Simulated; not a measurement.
What PBE and PBE0 cost for Ge25SbH34

Ge25SbH34 has 60 atoms, and is taken here as neutral and with spin multiplicity 2. A run at the PBE0-D4/def2-SVP level (996 basis functions) needed 38 s, on one NVIDIA H100 GPU and 11 threads of an AMD EPYC 7R13 (Zen 3), building on an earlier run. Every run below took under a minute.

Neighbour distances: Ge–Sb 2.64 to 2.86 Å, Ge–Ge 2.43 to 2.45 Å, Ge–H 1.54 to 1.55 Å. Single points, run with an electronic-structure code. Settings: def2-SVP (996 functions); unrestricted; no search from other starts; density fitting; core potential; started from an earlier run. Each run used one NVIDIA H100 GPU and 11 threads of an AMD EPYC 7R13 (Zen 3).

Method      Energy (hartree)  Dipole (D)  Wall time  Notes
PBE-D4      −52172.07813      0.93        9.5 s      also forces
r²SCAN-D4   −52179.92886      –           10 s
PBE0-D4     −52173.50089      1.02        38 s       also forces
r²SCAN0-D4  −52179.43279      –           31 s

No ratio to PBE-D4 is drawn for r²SCAN-D4, PBE0-D4 or r²SCAN0-D4, because of different settings or a start from an earlier run.

The PBE0-D4 run was launched with:
    dft run in.yaml --threads 11 --pin off --events-out ev --progress --plain --max-ram 110592MiB --backend cuda --devices 0, --max-vram 75GiB

Times are wall-clock times, each measured once on a host shared with other jobs, which makes it rough. The times of the program are those of a development build of December 2026. Results belong to these settings; their convergence is not shown here.
